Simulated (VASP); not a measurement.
How long does r²SCAN take for Dy?

The system is a crystal of composition Dy. A run at the r²SCAN level (1 atom, 11×11×11 k mesh) finished in 6.9 min in VASP, with 1 MPI rank on an AMD EPYC (Zen 5). Every run below took under ten minutes.

Cell: 1 atom, space group Im-3m, edges of 3.465 Å, angles of 109.5°, 32.02 Å³ per atom. Single points with populations, run with VASP 6.6.1. Settings: an 11×11×11 k mesh; spin-polarised. Each run used 1 MPI rank on an AMD EPYC (Zen 5).

Method  Basis             Gap (eV)  Pressure (GPa)  Net moment (μB)  Wall time
LDA     PAW (Dy), 600 eV  none      −4.1            4.50             2.2 min
PBEsol  PAW (Dy), 600 eV  none      −1.2            4.54             2.8 min
r²SCAN  PAW (Dy), 800 eV  none      1.8             4.55             6.9 min

No ratio to LDA is drawn for r²SCAN, since the runs differ in settings. The time of r²SCAN includes a first step with PBE, which took 2.6 min.

Each step of the r²SCAN run was launched with:
    mpirun -np 1 vasp_std > vasp.out

Each time is the wall time of a single run on a host shared with other jobs, which makes it rough. Some runs may not have reached the lowest state. The results hold for the settings shown, and need not be converged.
